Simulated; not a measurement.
# How long does r²SCAN take for SiSbNH6S?

SiSbNH6S (SMILES [NH2][Sb]([SiH3])[SH]) has 10 atoms, and is taken here as neutral and with spin multiplicity 1. A run at the r²SCAN-D4/def2-SVP level (106 basis functions) needed 7.0 s, on 2 threads of an AMD EPYC (Zen 3). Every run below took under ten seconds.

Neighbour distances include: Sb–S 2.47 Å, Si–Sb 2.58 Å, Sb–N 2.03 Å, S–H 1.32 Å. Single points, computed with an electronic-structure code. Hardware for each run: 2 threads of an AMD EPYC (Zen 3).

| Method | Basis | Energy (hartree) | Wall time | Notes |
| --- | --- | --- | --- | --- |
| r²SCAN-D4 | def2-SVP (106 functions) | −986.06214 | 7.0 s | no search from other starts; core potential |
| HF | STO-3G (56 functions) | −6987.40910 | 2.7 s |  |

No cost ratio is given, since the runs differ in settings.

The r²SCAN-D4/def2-SVP run was launched with `dft run input.yaml --threads 2 --pin off --max-ram 4350MiB --events-out events.jsonl --progress --plain --runs-dir runs`.

Times are wall-clock times, each measured once on a shared host, where other jobs can slow it. The times of the program are those of a development build of December 2026. Unless noted, its times include a search for a lower state from other starts. Results belong to these settings; their convergence is not shown here.
